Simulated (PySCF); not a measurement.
# How long does PBE0 take for C5H10O2SSi?

C5H10O2SSi (SMILES C=C(C)S[SiH2]OC(C)=O) has 19 atoms, and is taken here as neutral and with spin multiplicity 1. A run at the PBE0/def2-SVP level (184 basis functions) needed 12 s in PySCF, on 1 thread of an AMD EPYC 7B13 (Zen 3).

Neighbour distances include: Si–S 2.12 Å, C–S 1.80 Å, Si–O 1.65 Å, C–O 1.20 to 1.33 Å. Single point, computed with PySCF 2.14.0 (with in-house routines). Settings: def2-SVP (184 functions); density fitting; continuum solvent, acetonitrile. PBE0 took 12 s on 1 thread of an AMD EPYC 7B13 (Zen 3). Result: energy −1033.61772 hartree, HOMO–LUMO gap 7.03 eV, dipole 0.92 D.

The geometry is the same as above. NMR calculation, run with PySCF 2.14.0 (with in-house routines). Settings: pcSseg-1 (217 functions); density fitting; continuum solvent, acetonitrile. KT2 took 27 s on 1 thread of an AMD EPYC 7B13 (Zen 3). Result: mean C shielding 89.1 ppm, mean H shielding 27.90 ppm, HOMO–LUMO gap 4.86 eV.

Times are wall-clock times, each measured once on a host shared with other jobs, which makes it rough. The results hold for the settings shown, and need not be converged.
